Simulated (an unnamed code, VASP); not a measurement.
# The cost of calculations on CaH12O6Cl2

The system is a periodic cell of composition CaH12O6Cl2. A run at the HSE06 level (21 atoms, 6×6×2 k mesh) finished in 5.5 min in the unnamed code, on 6 threads of an Intel Xeon Platinum 8259CL (Cascade Lake).

Cell: 21 atoms, space group P321, edges of 7.803, 7.803 and 3.984 Å, angles of 90°, 90° and 120°, 10.00 Å³ per atom. Single points with forces, stress, DOS, Bader charges, populations and fields on a grid, run with the unnamed code. Settings: no spin polarisation. Each one ran with 6 threads of an Intel Xeon Platinum 8259CL (Cascade Lake).

| Method | Basis | k mesh | Gap (eV) | Pressure (GPa) | Largest force (eV/Å) | Wall time | Notes |
| --- | --- | --- | --- | --- | --- | --- | --- |
| r²SCAN | PAW (an earlier set), 500 eV | 6×6×6 | 5.57 | −0.1 | 0.014 | 1.7 min | also bands on a path |
| HSE06 | PAW (an earlier set), 420 eV | 6×6×2 | 6.46 | 0.4 | 0.224 | 5.5 min | also bands on a path |
| PBE0 | PAW (an earlier set), 420 eV | 6×6×2 | 7.21 | 0.3 | 0.223 | 2.6 min |  |

No ratio to r²SCAN is drawn for HSE06 or PBE0, since the runs differ in settings.

Another cell: 21 atoms, space group P321, edges of 7.884, 7.884 and 4.030 Å, angles of 90°, 90° and 120°, 10.33 Å³ per atom. Single points with forces, stress and field gradients, computed with VASP 6.6.1. Settings: plane waves to 520 eV with PAW (Ca_sv, Cl, H, O); a 3×3×5 k mesh; no spin polarisation. Hardware for each run: 1 MPI rank on an Intel Xeon 6975P-C (Granite Rapids).

| Method | Gap (eV) | Pressure (GPa) | Largest force (eV/Å) |
| --- | --- | --- | --- |
| PBE | 4.99 | −0.1 | 0.046 |
| r²SCAN | 5.53 | −2.6 | 0.456 |

From PBE to r²SCAN the gap goes from 4.99 to 5.53 eV.

Starting cell: 21 atoms, space group P321, edges of 7.876, 7.876 and 3.954 Å, angles of 90°, 90° and 120°, 10.11 Å³ per atom. Relaxation of cell and atoms, run with the unnamed code. Settings: plane waves to 500 eV with PAW (an earlier set); a 6×6×2 k mesh; no spin polarisation. r²SCAN took 74 s on 6 threads of an Intel Xeon Platinum 8259CL (Cascade Lake). Result: relaxed volume 10.00 Å³/atom, gap 5.56 eV.

The HSE06 run was launched with `dft run input.yaml --threads 6 --pin off --max-ram 14336MiB --backend cpu --events-out ev --progress --plain --runs-dir out`.

Each time is the wall time of a single run on a shared host, where other jobs can slow it. The unnamed code was a development build of December 2026, and later builds may differ in speed. Gaps are read on the k mesh, which can miss the band edges. The 6×6×2 mesh is coarse, and a denser one would cost more. The results hold for the settings shown, and need not be converged.
